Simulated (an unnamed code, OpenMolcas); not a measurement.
# The cost of calculations on BSiH2OCl

BSiH2OCl (SMILES ClB1O[SiH2]1) has 6 atoms, and is taken here as neutral and with spin multiplicity 1. A run at the CCSD(T)/def2-TZVPP level (174 basis functions) finished in 27 s in the unnamed code, on 2 threads of an Arm Neoverse V2.

Neighbour distances include: B–Cl 1.72 Å, Si–O 1.75 Å, B–Si 1.89 Å, B–O 1.34 Å. Single points, computed with the unnamed code. Each one ran with 2 threads of an Arm Neoverse V2.

| Method | Basis | Energy (hartree) | Correlation energy (hartree) | HOMO–LUMO gap (eV) | Dipole (D) | Wall time | Notes |
| --- | --- | --- | --- | --- | --- | --- | --- |
| LDA | def2-TZVPP (174 functions) | −847.63286 | – | 4.21 | – | 0.90 s |  |
| revPBE-D4 | def2-TZVPP (174 functions) | −850.93389 | – | 4.31 | – | 1.5 s |  |
| B97M-V | def2-TZVPP (174 functions) | −850.89313 | – | 4.74 | – | 6.5 s |  |
| r²SCAN-D4 | def2-TZVPP (174 functions) | −850.98821 | – | 4.78 | 1.56 | 3.7 s | also forces |
| HSE06-D4 | def2-TZVPP (174 functions) | −850.69067 | – | 5.51 | – | 2.2 s |  |
| PBE0-D4 | def2-TZVPP (174 functions) | −850.71008 | – | 6.28 | – | 2.0 s |  |
| r²SCANh-D4 | def2-TZVPP (174 functions) | −850.97884 | – | 5.50 | – | 3.7 s |  |
| PBE-QIDH | def2-TZVPP (174 functions) | −850.52134 | – | – | – | 3.6 s | 12 frozen orbitals |
| MP2 | def2-QZVPP (314 functions) | −849.98094 | −0.68599 | – | – | 9.5 s | 12 frozen orbitals |
| RPA@PBE | def2-TZVPP (174 functions) | −850.25873 | −1.04192 | – | – | 3.2 s | 12 frozen orbitals |
| CCSD(T) | def2-TZVPP (174 functions) | −849.96356 | −0.69496 | – | – | 27 s | 12 frozen orbitals |

With matching settings and hardware, PBE-QIDH/def2-TZVPP took about 2.4 times as long as revPBE-D4/def2-TZVPP, RPA@PBE/def2-TZVPP about 2.1 times and CCSD(T)/def2-TZVPP about 18 times. No ratio to revPBE-D4/def2-TZVPP is drawn for r²SCAN-D4/def2-TZVPP or MP2/def2-QZVPP, since the runs differ in settings.

Another geometry was used too. Neighbour distances include: B–Cl 1.69 Å, Si–O 1.80 Å, B–Si 1.89 Å, B–O 1.33 Å. Single points, run with OpenMolcas 26.06. Each run used 1 thread of an Arm Neoverse V2.

| Method | Basis | Energy (hartree) | Correlation energy (hartree) | HOMO–LUMO gap (eV) | Dipole (D) | Notes |
| --- | --- | --- | --- | --- | --- | --- |
| BLYP | def2-SVP (74 functions) | −850.67881 | – | 4.19 | 1.42 | also forces |
| HF | def2-SVP (74 functions) | −848.87755 | – | 12.23 | 2.49 | also forces |
| PBE0 | def2-SVP (74 functions) | −850.32337 | – | 6.22 | 1.75 | also forces |
| B2PLYP | def2-SVP (74 functions) | −850.34367 | – | – | – | 12 frozen orbitals |
| MP2 | cc-pV(D+d)Z (84 functions) | −849.70701 | −0.49956 | – | – | 12 frozen orbitals; also forces |

At the same numerical settings on the same kind of machine, PBE0/def2-SVP took about as long as BLYP/def2-SVP. No ratio to BLYP/def2-SVP is drawn for B2PLYP/def2-SVP or MP2/cc-pV(D+d)Z, since the runs differ in settings.

The CCSD(T)/def2-TZVPP run was launched with `dft run in.yaml --threads 2 --pin off --events-out ev --progress --plain --max-ram 4352MiB`.

Times are wall-clock times, each measured once on a host shared with other jobs, which makes it rough. The times of the unnamed code are those of a development build of December 2026. Unless noted, its times include a search for a lower state from other starts. The results hold for the settings shown, and need not be converged.
